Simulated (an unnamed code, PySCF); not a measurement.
# C4H8F2 at 14 levels of theory: results, times and hardware

C4H8F2 (SMILES CC(F)C(C)F) has 14 atoms, and is taken here as neutral and with spin multiplicity 1. A run at the CCSD(T)/def2-TZVPP level (298 basis functions) finished in 12 min in the unnamed code, on 4 threads of an AMD EPYC 7R32.

Neighbour distances: C–F 1.39 Å, C–C 1.51 to 1.52 Å, C–H 1.09 to 1.10 Å. Single points, computed with the unnamed code. Each run used 4 threads of an AMD EPYC 7R32.

| Method | Basis | Energy (hartree) | Correlation energy (hartree) | HOMO–LUMO gap (eV) | Dipole (D) | Wall time | Notes |
| --- | --- | --- | --- | --- | --- | --- | --- |
| LDA | def2-TZVPP (298 functions) | −354.32608 | – | 7.57 | – | 1.5 s |  |
| BLYP-D4 | def2-TZVPP (298 functions) | −356.99232 | – | 7.55 | – | 2.3 s |  |
| B97M-V | def2-TZVPP (298 functions) | −357.01305 | – | 8.32 | – | 9.0 s |  |
| r²SCAN-D4 | def2-TZVPP (298 functions) | −356.90259 | – | 8.66 | 2.40 | 4.8 s | also forces |
| HF | pcseg-2 (292 functions) | −355.14040 | – | – | 2.88 | 4.1 s | also forces |
| BHLYP-D4 | def2-TZVPP (298 functions) | −356.91676 | – | 12.30 | – | 3.4 s |  |
| HSE06-D4 | def2-TZVPP (298 functions) | −356.68534 | – | 9.31 | – | 3.7 s |  |
| PBE0-D4 | def2-TZVPP (298 functions) | −356.70380 | – | 10.09 | – | 3.4 s |  |
| PBE-QIDH | def2-TZVPP (298 functions) | −356.65250 | – | – | – | 7.5 s | 6 frozen orbitals |
| MP2 | def2-QZVPP (582 functions) | −356.45688 | −1.28170 | – | – | 33 s | 6 frozen orbitals |
| RPA@PBE | def2-TZVPP (298 functions) | −356.99520 | −1.90141 | – | – | 6.5 s | 6 frozen orbitals |
| CCSD(T) | def2-TZVPP (298 functions) | −356.43492 | −1.27558 | – | – | 12 min | 6 frozen orbitals |

On like hardware and at like settings, PBE-QIDH/def2-TZVPP took about 5.0 times as long as LDA/def2-TZVPP, RPA@PBE/def2-TZVPP about 4.3 times and CCSD(T)/def2-TZVPP about 500 times. No ratio to LDA/def2-TZVPP is drawn for r²SCAN-D4/def2-TZVPP or MP2/def2-QZVPP, since the runs differ in settings.

Another geometry was used too. Neighbour distances: C–F 1.38 Å, C–C 1.51 to 1.52 Å, C–H 1.10 to 1.11 Å. NMR calculations, run with PySCF 2.14.0 (with in-house routines). Settings: density fitting. Hardware for each run: 1 thread of an Arm Neoverse V1.

| Method | Basis | Mean C shielding (ppm) | Mean H shielding (ppm) | HOMO–LUMO gap (eV) | Notes |
| --- | --- | --- | --- | --- | --- |
| KT3 | pcSseg-2 (328 functions) | 125.1 | 29.24 | 7.19 |  |
| PBE0 | pcSseg-1 (142 functions) | 129.9 | 29.15 | 10.25 | also field gradients |

The CCSD(T)/def2-TZVPP run was launched with `dft run in.yaml --threads 4 --pin off --events-out ev --progress --plain --max-ram 11315MiB`.

Times are wall-clock times, each measured once on a host shared with other jobs, which makes it rough. The times of the unnamed code are those of a development build of December 2026. Unless noted, its times include a search for a lower state from other starts. Results belong to these settings; their convergence is not shown here.
